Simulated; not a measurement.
# Timings for GaSi: PBE, B2PLYP and more

GaSi has 2 atoms, and is taken here with a charge of +1 and with spin multiplicity 1. A run at the B2PLYP/def2-QZVPP level (159 basis functions) needed 81 s, on 1 thread of an Arm Neoverse V1. Every run below took under five minutes.

Neighbour distances: Ga–Si 2.40 Å. Single points, run with an electronic-structure code. Settings: unrestricted.

| Method | Basis | Energy (hartree) | Correlation energy (hartree) | Wall time | Hardware | Notes |
| --- | --- | --- | --- | --- | --- | --- |
| BLYP | def2-QZVPP (159 functions) | −2214.12792 | – | 67 s | 1 thread, Arm Neoverse V1 |  |
| PBE | def2-QZVPP (159 functions) | −2213.59996 | – | 64 s | 1 thread, Arm Neoverse V1 |  |
| B97M-V | def2-QZVPP (159 functions) | −2213.57675 | – | 4.7 min | 1 thread, Arm Neoverse V1 |  |
| r²SCAN | def2-QZVPP (159 functions) | −2213.98571 | – | 2.6 min | 1 thread, Arm Neoverse V1 |  |
| HF | def2-QZVPP (159 functions) | −2211.91565 | – | 61 s | 1 thread, Arm Neoverse V1 |  |
| B3LYP | def2-QZVPP (159 functions) | −2214.10468 | – | 98 s | 1 thread, Arm Neoverse V1 |  |
| PBE0 | def2-QZVPP (159 functions) | −2213.65403 | – | 89 s | 1 thread, Arm Neoverse V1 |  |
| ωB97M-V | def2-QZVPP (159 functions) | −2213.90653 | – | 2.5 min | 1 thread, Arm Neoverse V1 |  |
| B2PLYP | def2-QZVPP (159 functions) | −2213.49736 | – | 81 s | 1 thread, Arm Neoverse V1 | 19 frozen orbitals |
| RPA@PBE | cc-pVDZ (45 functions) | −2211.99552 | −0.20048 | 19 s | 1 thread, Arm Neoverse V2 | 19 frozen orbitals |
| BCCD | cc-pVDZ (45 functions) | −2211.93547 | −0.10355 | 2.8 s | 1 thread, Arm Neoverse V2 | 19 frozen orbitals; no search from other starts; also forces |

No ratio to PBE/def2-QZVPP is drawn for the higher levels, because of different hardware or settings or searches for a lower state. ⟨S²⟩ of the unrestricted determinant reaches 1.08, against 0.00 for a pure spin state.

The B2PLYP/def2-QZVPP run was launched with `dft run in.yaml --threads 1 --pin off --events-out ev --progress --plain --max-ram 2393MiB`.

Each time is the wall time of a single run on a shared host, where other jobs can slow it. The times of the program are those of a development build of December 2026. Unless noted, its times include a search for a lower state from other starts. Results belong to these settings; their convergence is not shown here.
